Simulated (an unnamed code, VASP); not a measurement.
# CdTeI6 at 2 levels of theory: results, times and hardware

The system is a crystal of composition CdTeI6. A relaxation of cell and atoms at the r²SCAN+rVV10 level (8 atoms, 4×4×4 k mesh) finished in 88 s in the unnamed code, on 4 threads of an Arm Neoverse V1.

Starting cell: 8 atoms, space group R-3m, edges of 8.393 Å, angles of 112°, 50.97 Å³ per atom. Relaxation of cell and atoms, computed with the unnamed code. Settings: plane waves to 500 eV with PAW; a 4×4×4 k mesh; no spin polarisation. r²SCAN+rVV10 took 88 s on 4 threads of an Arm Neoverse V1. Result: relaxed volume 51.57 Å³/atom, gap 1.52 eV.

The cell is the same as at the start above. Single point with forces and stress, run with VASP 6.6.1. Settings: plane waves to 500 eV with PAW (Cd, I, Te); a 4×4×4 k mesh; no spin polarisation. PBEsol result: gap 1.42 eV, pressure 0.0 GPa, largest force 0.015 eV/Å.

The r²SCAN+rVV10 run was launched with `dft run input.yaml --threads 4 --pin off --max-ram 4608MiB --backend cpu --events-out ev --progress --plain --runs-dir out`.

Each time is the wall time of a single run on a shared host, where other jobs can slow it. The times of the unnamed code are those of a development build of December 2026. Gaps are read on the k mesh, which can miss the band edges. Results belong to these settings; their convergence is not shown here.
